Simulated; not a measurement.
How long does CCSD(T) take for C4H10B?

C4H10B (SMILES C[B+]CCC) has 15 atoms, and is taken here with a charge of +1 and with spin multiplicity 1. A run at the CCSD(T)/def2-SVP level (120 basis functions) took 5.4 s, on 2 threads of an Intel Xeon 6975P-C (Granite Rapids).

Neighbour distances: C–C 1.52 to 1.56 Å, B–C 1.48 Å, C–H 1.10 to 1.11 Å. Single points, computed with an electronic-structure code. Hardware for each run: 2 threads of an Intel Xeon 6975P-C (Granite Rapids).

Method   Basis                       Energy (hartree)  Correlation energy (hartree)  HOMO–LUMO gap (eV)  Wall time  Notes
PBE0     def2-SVPD (180 functions)   −182.64920        –                             6.76                2.8 s      also forces
MP2      def2-TZVPP (295 functions)  −182.55509        −0.76794                      –                   4.2 s      5 frozen orbitals
CCSD(T)  def2-SVP (120 functions)    −182.30873        −0.72068                      –                   5.4 s      5 frozen orbitals

No ratio to PBE0/def2-SVPD is drawn for MP2/def2-TZVPP or CCSD(T)/def2-SVP, since the runs differ in settings.

Another geometry was used too. Neighbour distances: C–C 1.52 to 1.57 Å, B–C 1.47 Å, C–H 1.09 to 1.10 Å. Single point, computed with an electronic-structure code. Settings: def2-SVP (120 functions); no search from other starts. r²SCAN-D4 took 0.98 s on 2 threads of an Intel Xeon 6975P-C (Granite Rapids). Result: energy −182.74926 hartree.

The CCSD(T)/def2-SVP run was launched with:
    dft run input.yaml --threads 2 --pin off --max-ram 4350MiB --events-out events.jsonl --progress --plain --runs-dir runs

Each time is the wall time of a single run on a shared host, where other jobs can slow it. The program was a development build of December 2026, and later builds may differ in speed. Unless noted, its times include a search for a lower state from other starts. The results hold for the settings shown, and need not be converged.
